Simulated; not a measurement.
# What HF and r²SCAN cost for CHGaOZn

CHGaOZn has 5 atoms, and is taken here as neutral and with spin multiplicity 1. A run at the r²SCAN-D4/def2-SVP level (96 basis functions) needed 1.4 s, on 2 threads of an AMD EPYC 7R43 (Zen 3). Every run below took under ten seconds.

Neighbour distances: Ga–O 2.22 Å, Zn–C 2.18 Å, C–O 1.18 Å. No bond of normal length joins CGaOZn and H, which come within 2.18 Å. Single points, run with an electronic-structure code. Hardware for each run: 2 threads of an AMD EPYC 7R43 (Zen 3).

| Method | Basis | Energy (hartree) | Wall time | Notes |
| --- | --- | --- | --- | --- |
| r²SCAN-D4 | def2-SVP (96 functions) | −3817.40788 | 1.4 s | no search from other starts |
| HF | STO-3G (47 functions) | −3769.72166 | 4.5 s |  |

No ratio is drawn from the two times, since the runs differ in settings.

The r²SCAN-D4/def2-SVP run was launched with `dft run input.yaml --threads 2 --pin off --max-ram 4350MiB --events-out events.jsonl --progress --plain --runs-dir runs`.

Each time is the wall time of a single run on a shared host, where other jobs can slow it. The program was a development build of December 2026, and later builds may differ in speed. Unless noted, its times include a search for a lower state from other starts. The results hold for the settings shown, and need not be converged.
